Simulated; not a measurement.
# The cost of calculations on CH20Si10

CH20Si10 has 31 atoms, and is taken here as neutral and with spin multiplicity 3, which need not be its ground state. A run at the PBE0-D4/def2-SVP level (294 basis functions) finished in 19 s, on 4 threads of an AMD EPYC 9R45 (Zen 5). Every run below took under a minute.

Neighbour distances: Si–Si 2.35 to 2.36 Å, Si–C 1.90 Å, Si–H 1.51 Å, C–H 1.11 Å. Single points, run with an electronic-structure code. Settings: def2-SVP (294 functions); unrestricted; no search from other starts. Hardware for each run: 4 threads of an AMD EPYC 9R45 (Zen 5).

| Method | Energy (hartree) | Wall time | Notes |
| --- | --- | --- | --- |
| PBE-D4 | −2942.48967 | 15 s | started from an earlier run |
| PBE0-D4 | −2942.78554 | 19 s |  |

No cost ratio is given, since the runs differ in settings.

The PBE0-D4 run was launched with `dft run in.yaml --threads 4 --pin off --events-out ev --progress --plain --max-ram 6963MiB`.

Times are wall-clock times, each measured once on a host shared with other jobs, which makes it rough. The program was a development build of December 2026, and later builds may differ in speed. The results hold for the settings shown, and need not be converged.
